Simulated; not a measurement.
# C3H2Cl2O: results and run times by method

C3H2Cl2O (SMILES C=C(Cl)C(=O)Cl) has 8 atoms, and is taken here as neutral and with spin multiplicity 1. A run at the CCSD(T)/def2-SVP level (102 basis functions) needed 8.4 s, on 2 threads of an Intel Xeon. Every run below took under ten seconds.

Neighbour distances: C–Cl 1.74 to 1.81 Å, C–O 1.19 Å, C–C 1.34 to 1.50 Å, C–H 1.09 Å. Single points, computed with an electronic-structure code. Each one ran with 2 threads of an Intel Xeon.

| Method | Basis | Energy (hartree) | Correlation energy (hartree) | Wall time | Notes |
| --- | --- | --- | --- | --- | --- |
| MP2 | def2-TZVPP (236 functions) | −1109.77633 | −1.07822 | 7.8 s | 14 frozen orbitals |
| CCSD(T) | def2-SVP (102 functions) | −1109.06934 | −0.91069 | 8.4 s | 14 frozen orbitals |

No cost ratio is given, since the runs differ in settings.

Another geometry was used too. Neighbour distances: C–Cl 1.73 to 1.76 Å, C–O 1.18 Å, C–C 1.33 to 1.48 Å, C–H 1.08 Å. Single point, computed with an electronic-structure code. Settings: def2-SVP (102 functions); no search from other starts. r²SCAN-D4 took 1.5 s on 2 threads of an Intel Xeon. Result: energy −1110.53200 hartree.

The CCSD(T)/def2-SVP run was launched with `dft run input.yaml --threads 2 --pin off --max-ram 4350MiB --events-out events.jsonl --progress --plain --runs-dir runs`.

Each time is the wall time of a single run on a host shared with other jobs, which makes it rough. The program was a development build of December 2026, and later builds may differ in speed. Unless noted, its times include a search for a lower state from other starts. The results hold for the settings shown, and need not be converged.
